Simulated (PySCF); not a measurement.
# How long does B3LYP take for C11H13N3O2?

C11H13N3O2 (SMILES CCOC(=O)c1cnn2c(C)cc(C)nc12) has 29 atoms, and is taken here as neutral and with spin multiplicity 1. An NMR calculation at the B3LYP/pcSseg-1 level (337 basis functions) finished in 2.4 min in PySCF, on 1 thread of an Intel Xeon Platinum 8375C (Ice Lake).

Neighbour distances include: C–O 1.21 to 1.42 Å, N–N 1.33 Å, C–N 1.31 to 1.40 Å, C–C 1.37 to 1.52 Å. NMR calculations, run with PySCF 2.14.0 (with in-house routines). Settings: pcSseg-1 (337 functions); density fitting. Hardware for each run: 1 thread of an Intel Xeon Platinum 8375C (Ice Lake).

| Method | Mean C shielding (ppm) | Mean H shielding (ppm) | HOMO–LUMO gap (eV) | Wall time |
| --- | --- | --- | --- | --- |
| PBE | 80.6 | 28.12 | 3.30 | 4.0 min |
| B3LYP | 77.3 | 28.29 | 4.70 | 2.4 min |
| PBE0 | 83.1 | 28.15 | 5.08 | 2.4 min |

With matching settings and hardware, PBE0 took about 0.60 times as long as PBE. A ratio under one can come from fewer iterations or a quieter host.

Times are wall-clock times, each measured once on a host shared with other jobs, which makes it rough. Results belong to these settings; their convergence is not shown here.
